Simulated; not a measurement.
# What r²SCAN and CCSD(T) cost for C3H6F2Si

C3H6F2Si (SMILES CC(=CF)[SiH2]F) has 12 atoms, and is taken here as neutral and with spin multiplicity 1. A run at the CCSD(T)/def2-SVP level (118 basis functions) needed 14 s, on 2 threads of an Intel Xeon. Every run below took under a minute.

Neighbour distances include: Si–F 1.65 Å, Si–C 1.87 Å, C–F 1.35 Å, C–C 1.35 to 1.51 Å. Single points, run with an electronic-structure code. Hardware for each run: 2 threads of an Intel Xeon.

| Method | Basis | Energy (hartree) | Correlation energy (hartree) | Wall time | Notes |
| --- | --- | --- | --- | --- | --- |
| MP2 | def2-TZVPP (281 functions) | −606.20684 | −1.11300 | 12 s | 10 frozen orbitals |
| CCSD(T) | def2-SVP (118 functions) | −605.55051 | −0.94615 | 14 s | 10 frozen orbitals |

No ratio is drawn from the two times, since the runs differ in settings.

Another geometry was used too. Neighbour distances include: Si–F 1.61 Å, Si–C 1.88 Å, C–F 1.35 Å, C–C 1.33 to 1.50 Å. Single point, computed with an electronic-structure code. Settings: def2-SVP (118 functions); no search from other starts. r²SCAN-D4 took 2.5 s on 2 threads of an Intel Xeon. Result: energy −606.62189 hartree.

The CCSD(T)/def2-SVP run was launched with `dft run input.yaml --threads 2 --pin off --max-ram 4350MiB --events-out events.jsonl --progress --plain --runs-dir runs`.

Times are wall-clock times, each measured once on a shared host, where other jobs can slow it. The program was a development build of December 2026, and later builds may differ in speed. Unless noted, its times include a search for a lower state from other starts. Results belong to these settings; their convergence is not shown here.
